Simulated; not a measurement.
# Timings for SiC: PBEsol and PBE0

The system is a periodic cell of composition SiC. A run at the PBE0 level (96 atoms, 1×1×1 shifted k mesh) finished in 39 s, on one NVIDIA GB300 GPU and 8 threads of an Arm Neoverse V2. Every run below took under a minute.

Cell: 96 atoms, space group P1, edges of 9.290, 10.727 and 10.076 Å, angles of 90°, 10.46 Å³ per atom. Single points with forces, populations and analysis of states, computed with an electronic-structure code. Settings: plane waves to 420 eV with PAW; a 1×1×1 shifted k mesh; no spin polarisation; symmetry off. Hardware for each run: one NVIDIA GB300 GPU and 8 threads of an Arm Neoverse V2.
- PBEsol (also stress): 7.4 s; gap 2.38 eV, largest force 6.048 eV/Å
- PBE0: 39 s; largest force 6.255 eV/Å

No cost ratio is given, since the runs differ in settings. At one k point in this cell, the results of PBE0 may be off. The forces show that the atoms are well away from equilibrium.

The PBE0 run was launched with `dft run in.yaml --threads 8 --pin off --max-ram 118750MiB --runs-dir r --events-out ev --progress --plain --backend cuda --devices 0,`.

Times are wall-clock times, each measured once on a shared host, where other jobs can slow it. Other jobs may have used the GPU too. The program was a development build of December 2026, and later builds may differ in speed. Gaps are read on the k mesh, which can miss the band edges. Results belong to these settings; their convergence is not shown here.
